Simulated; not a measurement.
# Timings for GeSiPH4F: r²SCAN, CCSD(T) and more

GeSiPH4F (SMILES [F][Ge]#[PH][SiH3]) has 8 atoms, and is taken here as neutral and with spin multiplicity 1. A run at the CCSD(T)/def2-SVP level (102 basis functions) needed 7.8 s, on 2 threads of an Intel Xeon Platinum 8259CL (Cascade Lake). Every run below took under ten seconds.

Neighbour distances include: Ge–P 2.35 Å, Ge–F 1.77 Å, Si–P 2.26 Å, P–H 1.43 Å. Single points, computed with an electronic-structure code. Each one ran with 2 threads of an Intel Xeon Platinum 8259CL (Cascade Lake).
- MP2 (def2-TZVPP, 219 functions; 20 frozen orbitals): 6.6 s; energy −2807.67075 hartree, correlation energy −0.76148 hartree
- CCSD(T) (def2-SVP, 102 functions; 20 frozen orbitals): 7.8 s; energy −2806.96626 hartree, correlation energy −0.67414 hartree

No ratio is drawn from the two times, since the runs differ in settings.

Another geometry was used too. Neighbour distances include: Ge–P 2.35 Å, Ge–F 1.83 Å, Si–P 2.24 Å, P–H 1.39 Å. Single point, computed with an electronic-structure code. Settings: def2-SVP (102 functions); no search from other starts. r²SCAN-D4 took 1.9 s on 2 threads of an Intel Xeon Platinum 8259CL (Cascade Lake). Result: energy −2809.48845 hartree, HOMO–LUMO gap 2.59 eV.

The CCSD(T)/def2-SVP run was launched with `dft run input.yaml --threads 2 --pin off --max-ram 4350MiB --events-out events.jsonl --progress --plain --runs-dir runs`.

Each time is the wall time of a single run on a host shared with other jobs, which makes it rough. The program was a development build of December 2026, and later builds may differ in speed. Unless noted, its times include a search for a lower state from other starts. The results hold for the settings shown, and need not be converged.
